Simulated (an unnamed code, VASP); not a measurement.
# PdB2: results and run times by method

The system is a crystal of composition PdB2. A relaxation of cell and atoms at the r²SCAN level (3 atoms, 6×6×6 k mesh) needed 4.9 s in the unnamed code, on 1 thread of an Arm Neoverse V2.

Starting cell: 3 atoms, space group Fm-3m, edges of 3.648 Å, angles of 60°, 11.44 Å³ per atom. Relaxation of cell and atoms, run with the unnamed code. Settings: plane waves to 500 eV with PAW; a 6×6×6 k mesh; no spin polarisation. r²SCAN took 4.9 s on 1 thread of an Arm Neoverse V2. Result: relaxed volume 10.61 Å³/atom, no gap.

Starting cell: 3 atoms, space group Fm-3m, edges of 3.694 Å, angles of 60°, 11.88 Å³ per atom. Relaxation of cell and atoms, computed with VASP 6.6.1. Settings: plane waves to 600 eV with PAW (B, Pd); a 6×6×6 k mesh; no spin polarisation; PBE. Result: relaxed volume 10.71 Å³/atom, no gap.

The r²SCAN run was launched with `dft run input.yaml --threads 1 --pin off --max-ram 2560MiB --backend cpu --events-out ev --progress --plain --runs-dir out`.

Each time is the wall time of a single run on a shared host, where other jobs can slow it. The unnamed code was a development build of December 2026, and later builds may differ in speed. The results hold for the settings shown, and need not be converged.
